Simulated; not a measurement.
# What PBE and PBE0 cost for Be2H2O2Cl2

Be2H2O2Cl2 has 8 atoms, and is taken here with a charge of +1 and with spin multiplicity 2. A run at the PBE0-D4/def2-TZVP level (186 basis functions) took 14 s, on 2 threads of an Intel Xeon Platinum 8488C (Sapphire Rapids), building on an earlier run.

Neighbour distances: Be–Cl 1.86 Å, Be–O 1.60 Å, Be–Be 2.27 Å, O–H 0.96 Å. Single points, computed with an electronic-structure code. Settings: def2-TZVP (186 functions); unrestricted; no search from other starts; started from an earlier run. Hardware for each run: 2 threads of an Intel Xeon Platinum 8488C (Sapphire Rapids).
- PBE-D4: 6.5 s; energy −1101.02441 hartree
- r²SCAN-D4: 15 s; energy −1101.46828 hartree
- PBE0-D4: 14 s; energy −1101.09220 hartree

No ratio to PBE-D4 is drawn for r²SCAN-D4 or PBE0-D4, because of a start from an earlier run.

The PBE0-D4 run was launched with `dft run in.yaml --threads 2 --pin off --events-out ev --progress --plain --max-ram 4352MiB`.

Times are wall-clock times, each measured once on a shared host, where other jobs can slow it. The program was a development build of December 2026, and later builds may differ in speed. Results belong to these settings; their convergence is not shown here.
